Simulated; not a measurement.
# The cost of calculations on C4H9FGeO

C4H9FGeO (SMILES C[C](=O)[GeH2][CH2]CF) has 16 atoms, and is taken here as neutral and with spin multiplicity 1. A run at the CCSD(T)/def2-SVP level (161 basis functions) took 62 s, on 4 threads of an Arm Neoverse V2.

Neighbour distances include: Ge–C 1.97 to 2.01 Å, C–F 1.39 Å, C–O 1.21 Å, C–C 1.50 to 1.51 Å. Single points, run with an electronic-structure code. Each one ran with 4 threads of an Arm Neoverse V2.
- MP2 (def2-TZVPP, 360 functions; 15 frozen orbitals): 11 s; energy −2407.91285 hartree, correlation energy −1.41520 hartree
- CCSD(T) (def2-SVP, 161 functions; 15 frozen orbitals): 62 s; energy −2407.08551 hartree, correlation energy −1.24159 hartree

No ratio is drawn from the two times, since the runs differ in settings.

Another geometry was used too. Neighbour distances include: Ge–C 1.99 to 2.02 Å, C–F 1.39 Å, C–O 1.20 Å, C–C 1.49 to 1.51 Å. Single point, computed with an electronic-structure code. Settings: def2-SVP (161 functions); no search from other starts. r²SCAN-D4 took 2.2 s on 4 threads of an Arm Neoverse V2. Result: energy −2409.19925 hartree.

The CCSD(T)/def2-SVP run was launched with `dft run input.yaml --threads 4 --pin off --max-ram 7830MiB --events-out events.jsonl --progress --plain --runs-dir runs`.

Times are wall-clock times, each measured once on a shared host, where other jobs can slow it. The program was a development build of December 2026, and later builds may differ in speed. Unless noted, its times include a search for a lower state from other starts. The results hold for the settings shown, and need not be converged.
